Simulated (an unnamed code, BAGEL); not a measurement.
C3H3NS: results and run times by method

C3H3NS (SMILES N#CCC=S) has 8 atoms, and is taken here as neutral and with spin multiplicity 3, which need not be its ground state. A run at the r²SCAN-D4/def2-SVP level (89 basis functions) took 2.9 s in the unnamed code, on 2 threads of an Intel Xeon at 2.7 GHz. Every run below took under ten seconds.

Neighbour distances: C–S 1.61 Å, C–N 1.14 Å, C–C 1.45 to 1.49 Å, C–H 1.09 to 1.10 Å. Single point, run with the unnamed code. Settings: def2-SVP (89 functions); unrestricted; no search from other starts. r²SCAN-D4 took 2.9 s on 2 threads of an Intel Xeon at 2.7 GHz. Result: energy −568.56706 hartree.

Another geometry was used too. Neighbour distances: C–S 1.61 Å, C–N 1.14 Å, C–C 1.44 to 1.50 Å, C–H 1.09 to 1.10 Å. Single point, computed with BAGEL 1.2.2. Settings: cc-pVDZ (89 functions); unrestricted; density fitting with qzvpp-jkfit. HF took 5.1 s on 1 thread of an Arm Neoverse V1. Result: energy −567.26305 hartree, dipole 3.12 D.

The r²SCAN-D4/def2-SVP run was launched with:
    dft run input.yaml --threads 2 --pin off --max-ram 4350MiB --events-out events.jsonl --progress --plain --runs-dir runs

Each time is the wall time of a single run on a host shared with other jobs, which makes it rough. The unnamed code was a development build of December 2026, and later builds may differ in speed. The results hold for the settings shown, and need not be converged.
